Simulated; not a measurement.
# What PBE and RPA@PBE cost for MoTe2

MoTe2 has 3 atoms, and is taken here as neutral and with spin multiplicity 5, which need not be its ground state. A run at the RPA@PBE/def2-TZVP level (140 basis functions) needed 4.6 s, on 4 threads of an Arm Neoverse V2, building on an earlier run. Every run below took under ten seconds.

Neighbour distances: Te–Te 3.39 Å, Mo–Te 2.53 Å. Single points, computed with an electronic-structure code. Settings: unrestricted; no search from other starts. Each run used 4 threads of an Arm Neoverse V2.

| Method | Basis | Energy (hartree) | Correlation energy (hartree) | Wall time | Notes |
| --- | --- | --- | --- | --- | --- |
| PBE-D4 | def2-TZVP (140 functions) | −604.29312 | – | 2.1 s | core potential; started from an earlier run |
| B97M-V | def2-TZVP (140 functions) | −604.24370 | – | 9.5 s | core potential; started from an earlier run |
| r²SCAN-D4 | def2-TZVP (140 functions) | −604.51948 | – | 6.0 s | core potential; started from an earlier run |
| HF | STO-3G (81 functions) | −17030.29347 | – | 6.5 s |  |
| B3LYP-D4 | def2-TZVP (140 functions) | −604.46864 | – | 3.7 s | core potential; started from an earlier run |
| HSE06-D4 | def2-TZVP (140 functions) | −604.27755 | – | 3.8 s | core potential; started from an earlier run |
| PBE0-D4 | def2-TZVP (140 functions) | −604.28033 | – | 3.8 s | core potential; started from an earlier run |
| MP2 | def2-TZVP (140 functions) | −602.81869 | −1.21400 | 3.3 s | 8 frozen orbitals; core potential; started from an earlier run |
| RPA@PBE | def2-TZVP (140 functions) | −603.18272 | −1.67517 | 4.6 s | 8 frozen orbitals; core potential; started from an earlier run |

No ratio to PBE-D4/def2-TZVP is drawn for the higher levels, because of a start from an earlier run. ⟨S²⟩ of the unrestricted determinant reaches 7.07, against 6.00 for a pure spin state.

The RPA@PBE/def2-TZVP run was launched with `dft run in.yaml --threads 4 --pin off --events-out ev --progress --plain --max-ram 3916MiB`.

Times are wall-clock times, each measured once on a shared host, where other jobs can slow it. The program was a development build of December 2026, and later builds may differ in speed. Results belong to these settings; their convergence is not shown here.
